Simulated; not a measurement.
# How long does r²SCAN take for C4H5?

C4H5 (SMILES CC1[C-]=C1) has 9 atoms, and is taken here with a charge of −1 and with spin multiplicity 1. A run at the r²SCAN-D4/def2-SVPD level (120 basis functions) finished in 3.3 s, on 2 threads of an Intel Xeon at 2.5 GHz (Skylake/Cascade Lake).

Neighbour distances: C–C 1.33 to 1.58 Å, C–H 1.09 to 1.11 Å. Single points, run with an electronic-structure code. Each one ran with 2 threads of an Intel Xeon at 2.5 GHz (Skylake/Cascade Lake).

| Method | Basis | Energy (hartree) | Wall time | Notes |
| --- | --- | --- | --- | --- |
| r²SCAN-D4 | def2-SVPD (120 functions) | −155.09991 | 3.3 s | no search from other starts |
| HF | STO-3G (25 functions) | −152.20348 | 0.42 s |  |

No ratio is drawn from the two times, since the runs differ in settings.

The r²SCAN-D4/def2-SVPD run was launched with `dft run input.yaml --threads 2 --pin off --max-ram 4350MiB --events-out events.jsonl --progress --plain --runs-dir runs`.

Each time is the wall time of a single run on a shared host, where other jobs can slow it. The times of the program are those of a development build of December 2026. Unless noted, its times include a search for a lower state from other starts. The results hold for the settings shown, and need not be converged.
